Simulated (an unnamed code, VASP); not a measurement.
# ZrTl2Sb2 at 2 levels of theory: results, times and hardware

The system is a crystal of composition ZrTl2Sb2. A relaxation of cell and atoms at the r²SCAN+rVV10 level (10 atoms, 6×6×6 k mesh) needed 3.4 min in the unnamed code, on 4 threads of an Arm Neoverse V1.

Starting cell: 10 atoms, space group I4/mcm, edges of 7.789 Å, angles of 97.4°, 97.4° and 137.9°, 29.58 Å³ per atom. Relaxation of cell and atoms, run with the unnamed code. Settings: plane waves to 500 eV with PAW; a 6×6×6 k mesh; no spin polarisation. r²SCAN+rVV10 took 3.4 min on 4 threads of an Arm Neoverse V1. Result: relaxed volume 30.19 Å³/atom, no gap.

The cell is the same as at the start above. Single point with forces and stress, run with VASP 6.6.1. Settings: plane waves to 500 eV with PAW (Sb, Tl_d, Zr_sv); a 4×4×4 k mesh; no spin polarisation; PBEsol with 1 MPI rank on an Intel Xeon. Result: no gap, pressure 0.0 GPa.

The r²SCAN+rVV10 run was launched with `dft run input.yaml --threads 4 --pin off --max-ram 4608MiB --backend cpu --events-out ev --progress --plain --runs-dir out`.

Times are wall-clock times, each measured once on a shared host, where other jobs can slow it. The times of the unnamed code are those of a development build of December 2026. The results hold for the settings shown, and need not be converged.
